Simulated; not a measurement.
# The cost of calculations on ZnSiSO

ZnSiSO (SMILES [O]1[Si]2=[S+][Zn-]12) has 4 atoms, and is taken here as neutral and with spin multiplicity 3, which need not be its ground state. A run at the PBE0/def2-TZVPD level (180 basis functions) took 82 s, on 1 thread of an Intel Xeon at 2.5 GHz (Skylake/Cascade Lake). Every run below took under five minutes.

Neighbour distances include: Zn–S 2.21 Å, Zn–Si 2.62 Å, Zn–O 1.91 Å, Si–S 2.21 Å. Single point, computed with an electronic-structure code. Settings: def2-TZVPD (180 functions); unrestricted. PBE0 took 82 s on 1 thread of an Intel Xeon at 2.5 GHz (Skylake/Cascade Lake). Result: energy −2541.76899 hartree.

Another geometry was used too. Neighbour distances include: Zn–S 2.14 Å, Zn–Si 2.73 Å, Zn–O 1.93 Å, Si–S 2.53 Å. Single point, computed with an electronic-structure code. Settings: def2-SVP (81 functions); unrestricted; no search from other starts. r²SCAN-D4 took 13 s on 1 thread of an Intel Xeon at 2.5 GHz (Skylake/Cascade Lake). Result: energy −2541.64477 hartree.

The PBE0/def2-TZVPD run was launched with `dft run input.yaml --threads 1 --pin off --max-ram 2610MiB --events-out events.jsonl --progress --plain --runs-dir runs`.

Each time is the wall time of a single run on a shared host, where other jobs can slow it. The times of the program are those of a development build of December 2026. Unless noted, its times include a search for a lower state from other starts. The results hold for the settings shown, and need not be converged.
